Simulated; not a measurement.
# Timings for C6H10F4O4S: PBE, HSE06 and more

C6H10F4O4S has 25 atoms, and is taken here with a charge of +1 and with spin multiplicity 2. A run at the HSE06-D3(BJ)/6-31++G** level (334 basis functions) finished in 5.2 min, on 4 threads of an Intel Xeon at 2.5 GHz. Every run below took under ten minutes.

Neighbour distances include: S–O 1.46 to 1.67 Å, C–S 1.82 Å, C–F 1.35 to 1.37 Å, C–O 1.42 to 1.44 Å. Single points, computed with an electronic-structure code. Settings: unrestricted. Each run used 4 threads of an Intel Xeon at 2.5 GHz.

| Method | Basis | Energy (hartree) | Wall time | Notes |
| --- | --- | --- | --- | --- |
| PBE-D4 | def2-SVP (264 functions) | −1330.74473 | 34 s | no search from other starts; started from an earlier run |
| HSE06-D3(BJ) | 6-31++G** (334 functions) | −1331.56636 | 5.2 min | also forces |
| PBE0-D4 | def2-SVP (264 functions) | −1330.74999 | 60 s | no search from other starts |

No ratio to PBE-D4/def2-SVP is drawn for HSE06-D3(BJ)/6-31++G** or PBE0-D4/def2-SVP, since the runs differ in settings.

The HSE06-D3(BJ)/6-31++G** run was launched with `dft run in.yaml --threads 4 --pin off --events-out ev --progress --plain --max-ram 6963MiB`.

Times are wall-clock times, each measured once on a shared host, where other jobs can slow it. The program was a development build of December 2026, and later builds may differ in speed. Unless noted, its times include a search for a lower state from other starts. Results belong to these settings; their convergence is not shown here.
